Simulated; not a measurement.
How long does CCSD(T) take for CoSi?

CoSi has 2 atoms, and is taken here as neutral and with spin multiplicity 4, which need not be its ground state. A run at the CCSD(T)/def2-TZVPP level (106 basis functions) took 89 s, on one NVIDIA H100 GPU and 2 threads of an AMD EPYC 7R13 (Zen 3). Every run below took under five minutes.

Neighbour distances: Co–Si 2.23 Å. Single points, computed with an electronic-structure code. Settings: def2-TZVPP (106 functions).

Method   Energy (hartree)  Correlation energy (hartree)  Wall time  Hardware                                            Notes
PBE      −1671.81049       –                             36 s       1 × NVIDIA H100 + 2 threads, AMD EPYC 7R13 (Zen 3)  unrestricted
r²SCAN   −1672.13887       –                             13 s       1 × NVIDIA H100 + 2 threads, AMD EPYC 7R13 (Zen 3)  unrestricted
HF       −1670.25048       –                             85 s       1 thread, AMD EPYC 7R13 (Zen 3)                     unrestricted
B3LYP    −1672.23682       –                             16 s       1 × NVIDIA H100 + 2 threads, AMD EPYC 7R13 (Zen 3)  unrestricted
PBE0     −1671.81816       –                             15 s       1 × NVIDIA H100 + 2 threads, AMD EPYC 7R13 (Zen 3)  unrestricted
ωB97M-V  −1672.06780       –                             15 s       1 × NVIDIA H100 + 2 threads, AMD EPYC 7R13 (Zen 3)  unrestricted
B2PLYP   −1671.76745       –                             9.5 s      1 × NVIDIA H100 + 2 threads, AMD EPYC 7R13 (Zen 3)  14 frozen orbitals; unrestricted
RPA@PBE  −1670.80736       −0.73698                      22 s       1 × NVIDIA H100 + 2 threads, AMD EPYC 7R13 (Zen 3)  14 frozen orbitals; unrestricted
CCSD(T)  −1670.63320       −0.45357                      89 s       1 × NVIDIA H100 + 2 threads, AMD EPYC 7R13 (Zen 3)  14 frozen orbitals; restricted open-shell

No ratio to PBE is drawn for the higher levels, because of different settings or searches for a lower state. Some correlated runs don't start from the lowest Hartree–Fock determinant. ⟨S²⟩ of the unrestricted determinant reaches 5.38, against 3.75 for a pure spin state. The T1 diagnostic reaches 0.083, so coupled cluster is less dependable here than usual.

The CCSD(T) run was launched with:
    dft run in.yaml --threads 2 --pin off --events-out ev --progress --plain --max-ram 24576MiB --backend cuda --devices 0, --max-vram 18GiB

Each time is the wall time of a single run on a shared host, where other jobs can slow it. Other jobs may have used the GPU too. The program was a development build of December 2026, and later builds may differ in speed. Unless noted, its times include a search for a lower state from other starts. The results hold for the settings shown, and need not be converged.
